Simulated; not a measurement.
CH4FISi: results and run times by method

CH4FISi (SMILES C[SiH](F)I) has 8 atoms, and is taken here as neutral and with spin multiplicity 1. A run at the CCSD(T)/def2-TZVPP level (210 basis functions) finished in 1.8 min, on 4 threads of an Arm Neoverse V1.

Neighbour distances include: Si–I 2.44 Å, Si–F 1.60 Å, Si–C 1.85 Å, Si–H 1.48 Å. Single points, run with an electronic-structure code. Settings: core potential. Each one ran with 4 threads of an Arm Neoverse V1.

Method      Basis                       Energy (hartree)  Correlation energy (hartree)  HOMO–LUMO gap (eV)  Dipole (D)  Wall time  Notes
BLYP-D4     def2-TZVPP (210 functions)  −727.66849        –                             5.50                –           1.7 s
PBE-D3(BJ)  def2-TZVPP (210 functions)  −727.43642        –                             –                   –           1.6 s
B97M-V      def2-TZVPP (210 functions)  −727.62482        –                             6.20                –           7.5 s
r²SCAN-D4   def2-TZVPP (210 functions)  −727.77591        –                             6.23                2.05        4.0 s      also forces
HSE06-D4    def2-TZVPP (210 functions)  −727.48523        –                             6.83                –           2.7 s
PBE0-D4     def2-TZVPP (210 functions)  −727.50034        –                             7.59                –           2.4 s
ωB97X-V     def2-TZVPP (210 functions)  −727.64653        –                             11.93               –           6.5 s
B2PLYP      def2-TZVPP (210 functions)  −727.37110        –                             –                   –           4.2 s      11 frozen orbitals
MP2         def2-QZVPP (386 functions)  −726.70617        −1.26106                      –                   –           13 s       11 frozen orbitals
RPA@PBE     def2-TZVPP (210 functions)  −726.88458        −1.50553                      –                   –           4.2 s      11 frozen orbitals
CCSD(T)     def2-TZVPP (210 functions)  −726.49590        −1.06807                      –                   –           1.8 min    11 frozen orbitals

At the same numerical settings on the same kind of machine, B2PLYP/def2-TZVPP took about 2.6 times as long as PBE-D3(BJ)/def2-TZVPP, RPA@PBE/def2-TZVPP about 2.6 times and CCSD(T)/def2-TZVPP about 67 times. No ratio to PBE-D3(BJ)/def2-TZVPP is drawn for r²SCAN-D4/def2-TZVPP or MP2/def2-QZVPP, since the runs differ in settings.

The CCSD(T)/def2-TZVPP run was launched with:
    dft run in.yaml --threads 4 --pin off --events-out ev --progress --plain --max-ram 10444MiB

Each time is the wall time of a single run on a host shared with other jobs, which makes it rough. The times of the program are those of a development build of December 2026. Unless noted, its times include a search for a lower state from other starts. Results belong to these settings; their convergence is not shown here.
